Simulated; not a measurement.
# The cost of calculations on CrNCl3

CrNCl3 has 5 atoms, and is taken here with a charge of +1 and with spin multiplicity 2. A run at the PBE0-D4/def2-TZVP level (187 basis functions) needed 6.0 s, on 4 threads of an AMD EPYC 9B45 (Zen 5), building on an earlier run. Every run below took under ten seconds.

Neighbour distances: Cr–Cl 2.11 Å, Cr–N 1.47 Å. Single points, computed with an electronic-structure code. Settings: def2-TZVP (187 functions); unrestricted; no search from other starts; started from an earlier run. Each run used 4 threads of an AMD EPYC 9B45 (Zen 5).
- PBE-D4: 2.3 s; energy −2478.80102 hartree
- r²SCAN-D4: 9.0 s; energy −2479.46828 hartree
- PBE0-D4: 6.0 s; energy −2478.81921 hartree

No ratio to PBE-D4 is drawn for r²SCAN-D4 or PBE0-D4, because of a start from an earlier run.

The PBE0-D4 run was launched with `dft run in.yaml --threads 4 --pin off --events-out ev --progress --plain --max-ram 3916MiB`.

Times are wall-clock times, each measured once on a shared host, where other jobs can slow it. The program was a development build of December 2026, and later builds may differ in speed. Results belong to these settings; their convergence is not shown here.
